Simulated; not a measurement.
# SiH2SO: results and run times by method

SiH2SO has 5 atoms, and is taken here as neutral and with spin multiplicity 1. A run at the CCSD(T)/def2-TZVPP level (143 basis functions) needed 12 s, on 2 threads of an Arm Neoverse V1. Every run below took under a minute.

Neighbour distances: Si–S 2.07 Å, S–O 1.48 Å, S–H 1.36 Å, Si–H 1.52 Å. Single points, run with an electronic-structure code. Settings: def2-TZVPP (143 functions). Each one ran with 2 threads of an Arm Neoverse V1.
- PBE-D4: 1.1 s; energy −763.69514 hartree
- r²SCAN-D4: 2.5 s; energy −763.98926 hartree
- B3LYP-D4: 1.5 s; energy −764.11983 hartree
- PBE0-D4: 1.5 s; energy −763.73719 hartree, HOMO–LUMO gap 4.60 eV
- ωB97M-V: 5.5 s; energy −764.00593 hartree
- CCSD(T) (11 frozen orbitals): 12 s; energy −763.01957 hartree, correlation energy −0.59013 hartree

On like hardware and at like settings, r²SCAN-D4 took about 2.2 times as long as PBE-D4, ωB97M-V about 4.8 times and CCSD(T) about 10 times.

The CCSD(T) run was launched with `dft run in.yaml --threads 2 --pin off --events-out ev --progress --plain --max-ram 4352MiB`.

Each time is the wall time of a single run on a shared host, where other jobs can slow it. The times of the program are those of a development build of December 2026. Unless noted, its times include a search for a lower state from other starts. The results hold for the settings shown, and need not be converged.
